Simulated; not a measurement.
# What r²SCAN and CCSD(T) cost for CHBFN

CHBFN (SMILES [C-]#[N+]BF) has 5 atoms, and is taken here as neutral and with spin multiplicity 1. A run at the CCSD(T)/def2-TZVPP level (138 basis functions) needed 23 s, on 1 thread of an Arm Neoverse V1. Every run below took under a minute.

Neighbour distances: B–F 1.32 Å, C–N 1.19 Å, B–N 1.44 Å, B–H 1.21 Å. Single points, computed with an electronic-structure code. Hardware for each run: 1 thread of an Arm Neoverse V1.
- PBE0 (def2-TZVPD, 160 functions; also forces): 3.9 s; energy −218.02589 hartree, HOMO–LUMO gap 7.24 eV, dipole 1.85 D
- CCSD(T) (def2-TZVPP, 138 functions; 4 frozen orbitals): 23 s; energy −217.87072 hartree, correlation energy −0.70163 hartree

No cost ratio is given, since the runs differ in settings.

Another geometry was used too. Neighbour distances: B–F 1.31 Å, C–N 1.17 Å, B–N 1.41 Å, B–H 1.17 Å. Single point, run with an electronic-structure code. Settings: def2-SVP (61 functions); no search from other starts. r²SCAN-D4 took 1.1 s on 1 thread of an Arm Neoverse V1. Result: energy −217.89749 hartree.

The CCSD(T)/def2-TZVPP run was launched with `dft run input.yaml --threads 1 --pin off --max-ram 2610MiB --events-out events.jsonl --progress --plain --runs-dir runs`.

Each time is the wall time of a single run on a host shared with other jobs, which makes it rough. The times of the program are those of a development build of December 2026. Unless noted, its times include a search for a lower state from other starts. Results belong to these settings; their convergence is not shown here.
